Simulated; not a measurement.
# MnRh2In at 2 levels of theory: results, times and hardware

The system is a crystal of composition MnRh2In. A relaxation of cell and atoms at the r²SCAN level (4 atoms, 12×12×12 k mesh) finished in 2.0 min, on 1 thread of an Intel Xeon 6975P-C (Granite Rapids).

Starting cell: 4 atoms, space group Fm-3m, edges of 4.426 Å, angles of 60°, 15.32 Å³ per atom. Relaxations of cell and atoms, computed with an electronic-structure code. Further output: populations. Settings: a 12×12×12 k mesh; spin-polarised. Each run used 1 thread of an Intel Xeon 6975P-C (Granite Rapids).
- PBE (plane waves to 420 eV with PAW): 52 s; relaxed volume 15.52 Å³/atom, no gap, net moment 4.35 μB
- r²SCAN (plane waves to 500 eV with PAW): 2.0 min; relaxed volume 15.27 Å³/atom, no gap, net moment 4.66 μB

No ratio is drawn from the two times, since the runs differ in settings.

The r²SCAN run was launched with `dft run input.yaml --threads 1 --pin off --max-ram 2560MiB --backend cpu --events-out ev --progress --plain --runs-dir out`.

Times are wall-clock times, each measured once on a host shared with other jobs, which makes it rough. The times of the program are those of a development build of December 2026. With spin, its times can include a search for a lower state. Some runs may not have reached the lowest state. Results belong to these settings; their convergence is not shown here.
